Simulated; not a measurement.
The cost of calculations on Si2NH7Se

Si2NH7Se (SMILES N[SiH2][SiH2][SeH]) has 11 atoms, and is taken here as neutral and with spin multiplicity 1. A run at the CCSD(T)/def2-TZVPP level (261 basis functions) finished in 3.9 min, on 4 threads of an Arm Neoverse V1. Every run below took under five minutes.

Neighbour distances include: Si–Se 2.30 Å, Si–Si 2.34 Å, Si–N 1.72 Å, Se–H 1.47 Å. Single points, run with an electronic-structure code. Each one ran with 4 threads of an Arm Neoverse V1.

Method     Basis                       Energy (hartree)  Correlation energy (hartree)  HOMO–LUMO gap (eV)  Dipole (D)  Wall time  Notes
PBE-D4     def2-TZVPP (261 functions)  −3038.86625       –                             4.37                1.31        3.2 s      also forces
r²SCAN-D4  def2-TZVPP (261 functions)  −3039.50087       –                             4.90                1.37        6.0 s      also forces
B3LYP-D4   def2-TZVPP (261 functions)  −3039.69538       –                             5.91                1.33        6.5 s      also forces
PBE0-D4    def2-TZVPP (261 functions)  −3039.00901       –                             6.31                –           4.5 s
ωB97X-V    def2-TZVPP (261 functions)  −3039.26619       –                             10.54               –           11 s
B2PLYP     def2-TZVPP (261 functions)  −3038.92415       –                             –                   –           7.0 s      20 frozen orbitals
MP2        def2-QZVPP (496 functions)  −3037.48328       −1.08064                      –                   –           29 s       20 frozen orbitals
CCSD(T)    def2-TZVPP (261 functions)  −3037.15709       −0.82274                      –                   –           3.9 min    20 frozen orbitals

On like hardware and at like settings, r²SCAN-D4/def2-TZVPP took about 1.9 times as long as PBE-D4/def2-TZVPP, and B3LYP-D4/def2-TZVPP about 2.1 times. No ratio to PBE-D4/def2-TZVPP is drawn for the other higher levels, since the runs differ in settings.

The CCSD(T)/def2-TZVPP run was launched with:
    dft run in.yaml --threads 4 --pin off --events-out ev --progress --plain --max-ram 10444MiB

Times are wall-clock times, each measured once on a shared host, where other jobs can slow it. The times of the program are those of a development build of December 2026. Unless noted, its times include a search for a lower state from other starts. The results hold for the settings shown, and need not be converged.
